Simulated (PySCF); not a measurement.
C3H11NP2Si at 2 levels of theory: results, times and hardware

C3H11NP2Si (SMILES CN(C)C([SiH3])=PP) has 18 atoms, and is taken here as neutral and with spin multiplicity 1. An NMR calculation at the PBE0/pcSseg-1 level (195 basis functions) needed 1.8 min in PySCF, on 1 thread of an Intel Xeon at 2.5 GHz.

Neighbour distances include: P–P 2.15 Å, C–P 1.73 Å, Si–C 1.91 Å, C–N 1.35 to 1.44 Å. NMR calculations, run with PySCF 2.14.0 (with in-house routines). Settings: density fitting.

Method  Basis                     Mean C shielding (ppm)  Mean H shielding (ppm)  HOMO–LUMO gap (eV)  Wall time  Hardware                         Notes
B97-2   IGLO-II (259 functions)   88.6                    28.50                   4.30                28 s       1 thread, Arm Neoverse V1
PBE0    pcSseg-1 (195 functions)  84.4                    28.08                   4.57                1.8 min    1 thread, Intel Xeon at 2.5 GHz  also fields on a grid

No cost ratio is given, since the runs differ in hardware and settings.

Each time is the wall time of a single run on a host shared with other jobs, which makes it rough. The results hold for the settings shown, and need not be converged.
